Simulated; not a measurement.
# ZrH2O2BrCl at 11 levels of theory: results, times and hardware

ZrH2O2BrCl (SMILES [OH][Zr]([OH])([Cl])[Br]) has 7 atoms, and is taken here as neutral and with spin multiplicity 1. A run at the CCSD(T)/def2-TZVPP level (236 basis functions) needed 4.6 min, on 4 threads of an Arm Neoverse V2. Every run below took under five minutes.

Neighbour distances: Zr–Br 2.52 Å, Zr–Cl 2.36 Å, Zr–O 1.89 Å, O–H 0.95 Å. Single points, run with an electronic-structure code. Settings: core potential. Hardware for each run: 4 threads of an Arm Neoverse V2.

| Method | Basis | Energy (hartree) | Correlation energy (hartree) | HOMO–LUMO gap (eV) | Dipole (D) | Wall time | Notes |
| --- | --- | --- | --- | --- | --- | --- | --- |
| LDA | def2-TZVPP (236 functions) | −3227.22969 | – | 4.91 | – | 1.4 s |  |
| revPBE-D4 | def2-TZVPP (236 functions) | −3233.15103 | – | 4.99 | – | 2.2 s |  |
| B97M-V | def2-TZVPP (236 functions) | −3232.84006 | – | 5.56 | – | 11 s |  |
| r²SCAN-D4 | def2-TZVPP (236 functions) | −3233.36863 | – | 5.47 | 4.03 | 6.0 s | also forces |
| HSE06-D4 | def2-TZVPP (236 functions) | −3232.82704 | – | 6.28 | – | 3.9 s |  |
| PBE0-D4 | def2-TZVPP (236 functions) | −3232.83823 | – | 7.05 | – | 3.7 s |  |
| r²SCANh-D4 | def2-TZVPP (236 functions) | −3233.33974 | – | 6.23 | – | 6.5 s |  |
| PBE-QIDH | def2-TZVPP (236 functions) | −3232.36600 | – | – | – | 6.5 s | 16 frozen orbitals |
| MP2 | def2-QZVPP (414 functions) | −3231.53496 | −1.72089 | – | – | 16 s | 16 frozen orbitals |
| RPA@PBE | def2-TZVPP (236 functions) | −3231.60353 | −1.94699 | – | – | 6.0 s | 16 frozen orbitals |
| CCSD(T) | def2-TZVPP (236 functions) | −3231.09957 | −1.35902 | – | – | 4.6 min | 16 frozen orbitals |

On like hardware and at like settings, PBE-QIDH/def2-TZVPP took about 4.8 times as long as LDA/def2-TZVPP, RPA@PBE/def2-TZVPP about 4.5 times and CCSD(T)/def2-TZVPP about 200 times. No ratio to LDA/def2-TZVPP is drawn for r²SCAN-D4/def2-TZVPP or MP2/def2-QZVPP, since the runs differ in settings.

The CCSD(T)/def2-TZVPP run was launched with `dft run in.yaml --threads 4 --pin off --events-out ev --progress --plain --max-ram 10444MiB`.

Each time is the wall time of a single run on a host shared with other jobs, which makes it rough. The times of the program are those of a development build of December 2026. Unless noted, its times include a search for a lower state from other starts. Results belong to these settings; their convergence is not shown here.
